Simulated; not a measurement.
# Timings for TiGeS3: PBE and r²SCAN

The system is a crystal of composition TiGeS3. A run at the r²SCAN level (10 atoms, 6×6×6 k mesh) finished in 88 s, on 1 thread of an Intel Xeon Platinum 8259CL (Cascade Lake). Every run below took under five minutes.

Starting cell: 10 atoms, space group R-3, edges of 7.087 Å, angles of 51.4°, 20.09 Å³ per atom. Relaxation of cell and atoms, computed with an electronic-structure code. Further output: populations. Settings: plane waves to 420 eV with PAW; a 3×3×3 k mesh; spin-polarised. PBE took 2.4 min on 1 thread of an Intel Xeon Platinum 8259CL (Cascade Lake). Result: relaxed volume 21.88 Å³/atom, no gap.

Another cell: 10 atoms, space group R-3, edges of 7.010 Å, angles of 53°, 20.33 Å³ per atom. Single point with forces and stress, run with an electronic-structure code. Settings: plane waves to 500 eV with PAW; a 6×6×6 k mesh; no spin polarisation. r²SCAN took 88 s on 1 thread of an Intel Xeon Platinum 8259CL (Cascade Lake). Result: gap 0.11 eV, pressure −1.2 GPa, largest force 0.122 eV/Å.

The r²SCAN run was launched with `dft run input.yaml --threads 1 --pin off --max-ram 2560MiB --backend cpu --events-out ev --progress --plain --runs-dir out`.

Times are wall-clock times, each measured once on a host shared with other jobs, which makes it rough. The times of the program are those of a development build of December 2026. Gaps are read on the k mesh, which can miss the band edges. Some runs may not have reached the lowest state. The results hold for the settings shown, and need not be converged.
